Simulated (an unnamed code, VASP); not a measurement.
# Ti4Co4 at 2 levels of theory: results, times and hardware

The system is a slab of composition Ti4Co4. A relaxation of the atoms at the r²SCAN level (8 atoms, 14×10×1 k mesh) finished in 3.1 min in the unnamed code, on 4 threads of an Intel Xeon 6975P-C (Granite Rapids).

Starting cell: 8 atoms, edges of 2.950, 4.172 and 20.258 Å, angles of 90°. Relaxation of the atoms, computed with the unnamed code. Further output: fields on a grid. Settings: plane waves to 500 eV with PAW (an earlier set); a 14×10×1 k mesh; no spin polarisation. r²SCAN took 3.1 min on 4 threads of an Intel Xeon 6975P-C (Granite Rapids). Result: no gap.

Another structure of this composition, at the start: 8 atoms, edges of 2.972, 4.203 and 20.304 Å, angles of 90°. Relaxation of the atoms, computed with VASP 6.6.1. Settings: plane waves to 520 eV with PAW (Co, Ti_sv); a 14×10×1 k mesh; no spin polarisation; PBE. Result: no gap.

The r²SCAN run was launched with `dft run input.yaml --threads 4 --pin off --max-ram 10240MiB --backend cpu --events-out ev --progress --plain --runs-dir out`.

Times are wall-clock times, each measured once on a shared host, where other jobs can slow it. The times of the unnamed code are those of a development build of December 2026. The results hold for the settings shown, and need not be converged.
